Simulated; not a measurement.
# How long does CCSD(T) take for C4H8OSi?

C4H8OSi (SMILES C[SiH]1C=CCO1) has 14 atoms, and is taken here as neutral and with spin multiplicity 1. A run at the CCSD(T)/def2-SVP level (128 basis functions) needed 28 s, on 2 threads of an Arm Neoverse V1. Every run below took under a minute.

Neighbour distances include: Si–O 1.69 Å, Si–C 1.87 Å, C–O 1.41 Å, C–C 1.34 to 1.51 Å. Single points, computed with an electronic-structure code. Hardware for each run: 2 threads of an Arm Neoverse V1.
- MP2 (def2-TZVPP, 309 functions; 10 frozen orbitals): 12 s; energy −521.07406 hartree, correlation energy −1.01120 hartree
- CCSD(T) (def2-SVP, 128 functions; 10 frozen orbitals): 28 s; energy −520.59394 hartree, correlation energy −0.90406 hartree

No cost ratio is given, since the runs differ in settings.

Another geometry was used too. Neighbour distances include: Si–O 1.64 Å, Si–C 1.88 to 1.89 Å, C–O 1.40 Å, C–C 1.33 to 1.50 Å. Single point, run with an electronic-structure code. Settings: def2-SVP (128 functions); no search from other starts. r²SCAN-D4 took 2.9 s on 2 threads of an Arm Neoverse V1. Result: energy −521.55280 hartree.

The CCSD(T)/def2-SVP run was launched with `dft run input.yaml --threads 2 --pin off --max-ram 4350MiB --events-out events.jsonl --progress --plain --runs-dir runs`.

Times are wall-clock times, each measured once on a host shared with other jobs, which makes it rough. The program was a development build of December 2026, and later builds may differ in speed. Unless noted, its times include a search for a lower state from other starts. The results hold for the settings shown, and need not be converged.
